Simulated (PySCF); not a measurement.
# C6H6O3 at 2 levels of theory: results, times and hardware

C6H6O3 (SMILES CC(=O)c1ccc(O)o1) has 15 atoms, and is taken here as neutral and with spin multiplicity 1. An NMR calculation at the PBE0/pcSseg-1 level (183 basis functions) took 25 s in PySCF, on 1 thread of an Arm Neoverse V1. Every run below took under a minute.

Neighbour distances: C–O 1.21 to 1.37 Å, C–C 1.37 to 1.51 Å, O–H 0.97 Å, C–H 1.07 to 1.09 Å. NMR calculations, computed with PySCF 2.14.0 (with in-house routines). Settings: density fitting.
- BHandHLYP (6-31G, 93 functions): 9.0 s on 1 thread of an Intel Xeon Platinum 8375C (Ice Lake); mean C shielding 79.8 ppm, mean H shielding 29.01 ppm, HOMO–LUMO gap 7.18 eV
- PBE0 (pcSseg-1, 183 functions; also field gradients): 25 s on 1 thread of an Arm Neoverse V1; mean C shielding 61.8 ppm, mean H shielding 27.49 ppm, HOMO–LUMO gap 5.19 eV

No ratio is drawn from the two times, since the runs differ in hardware and settings.

Times are wall-clock times, each measured once on a shared host, where other jobs can slow it. Results belong to these settings; their convergence is not shown here.
